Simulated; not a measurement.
# Timings for SbAsH6: PBE, CCSD(T) and more

SbAsH6 (SMILES [AsH3].[SbH3]) has 8 atoms, and is taken here as neutral and with spin multiplicity 1. A run at the CCSD(T)/def2-TZVPPD level (212 basis functions) took 1.7 min, on 4 threads of an Arm Neoverse V1. Every run below took under five minutes.

Neighbour distances: Sb–H 1.71 Å, As–H 1.52 Å. No bond of normal length joins AsH3 and SbH3, which come within 3.82 Å. Single points, computed with an electronic-structure code. Settings: core potential. Hardware for each run: 4 threads of an Arm Neoverse V1.

| Method | Basis | Energy (hartree) | Correlation energy (hartree) | HOMO–LUMO gap (eV) | Wall time | Notes |
| --- | --- | --- | --- | --- | --- | --- |
| PBE-D4 | def2-TZVPPD (212 functions) | −2479.33990 | – | – | 1.4 s |  |
| revPBE-D4 | def2-TZVPPD (212 functions) | −2479.57598 | – | – | 1.5 s |  |
| B97M-V | def2-TZVPPD (212 functions) | −2479.28395 | – | – | 6.5 s |  |
| r²SCAN-D4 | def2-TZVPPD (212 functions) | −2479.77281 | – | – | 3.0 s |  |
| B3LYP-D4 | def2-TZVPPD (212 functions) | −2479.83779 | – | – | 2.3 s |  |
| PBE0-D4 | def2-TZVPPD (212 functions) | −2479.42193 | – | 6.98 | 2.3 s |  |
| ωB97M-V | def2-TZVPPD (212 functions) | −2479.49921 | – | – | 7.0 s |  |
| B2PLYP | def2-TZVPPD (212 functions) | −2479.10051 | – | – | 4.0 s | 13 frozen orbitals |
| MP2 | def2-QZVPPD (381 functions) | −2478.14136 | −1.18324 | – | 12 s | 13 frozen orbitals |
| CCSD(T) | def2-TZVPPD (212 functions) | −2477.62176 | −0.71076 | – | 1.7 min | 13 frozen orbitals |

With matching settings and hardware, ωB97M-V/def2-TZVPPD took about 4.8 times as long as PBE-D4/def2-TZVPPD, B2PLYP/def2-TZVPPD about 2.8 times and CCSD(T)/def2-TZVPPD about 72 times. No ratio to PBE-D4/def2-TZVPPD is drawn for MP2/def2-QZVPPD, since the runs differ in settings.

The CCSD(T)/def2-TZVPPD run was launched with `dft run in.yaml --threads 4 --pin off --events-out ev --progress --plain --max-ram 9574MiB`.

Each time is the wall time of a single run on a shared host, where other jobs can slow it. The program was a development build of December 2026, and later builds may differ in speed. Unless noted, its times include a search for a lower state from other starts. Results belong to these settings; their convergence is not shown here.
